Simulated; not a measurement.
How long does CCSD(T) take for BSiF3?

BSiF3 (SMILES F[Si]B(F)F) has 5 atoms, and is taken here as neutral and with spin multiplicity 1. A run at the CCSD(T)/def2-TZVP level (161 basis functions) needed 29 s, on 1 thread of an Intel Xeon 6975P-C (Granite Rapids). Every run below took under a minute.

Neighbour distances: Si–F 1.66 Å, B–Si 2.12 Å, B–F 1.34 Å. Single points, computed with an electronic-structure code. Each run used 1 thread of an Intel Xeon 6975P-C (Granite Rapids).

Method   Basis                       Energy (hartree)  Correlation energy (hartree)  HOMO–LUMO gap (eV)  Dipole (D)  Wall time  Notes
PBE0     def2-TZVPD (200 functions)  −613.69415        –                             3.89                1.22        4.5 s      also forces
CCSD(T)  def2-TZVP (161 functions)   −613.17869        −0.97298                      –                   –           29 s       9 frozen orbitals

No cost ratio is given, since the runs differ in settings.

Another geometry was used too. Neighbour distances: Si–F 1.64 Å, B–Si 1.97 Å, B–F 1.33 Å. Single point, run with an electronic-structure code. Settings: def2-SVP (74 functions); no search from other starts. r²SCAN-D4 took 0.80 s on 1 thread of an Intel Xeon 6975P-C (Granite Rapids). Result: energy −613.44834 hartree, HOMO–LUMO gap 2.13 eV.

The CCSD(T)/def2-TZVP run was launched with:
    dft run input.yaml --threads 1 --pin off --max-ram 2610MiB --events-out events.jsonl --progress --plain --runs-dir runs

Each time is the wall time of a single run on a shared host, where other jobs can slow it. The times of the program are those of a development build of December 2026. Unless noted, its times include a search for a lower state from other starts. The results hold for the settings shown, and need not be converged.
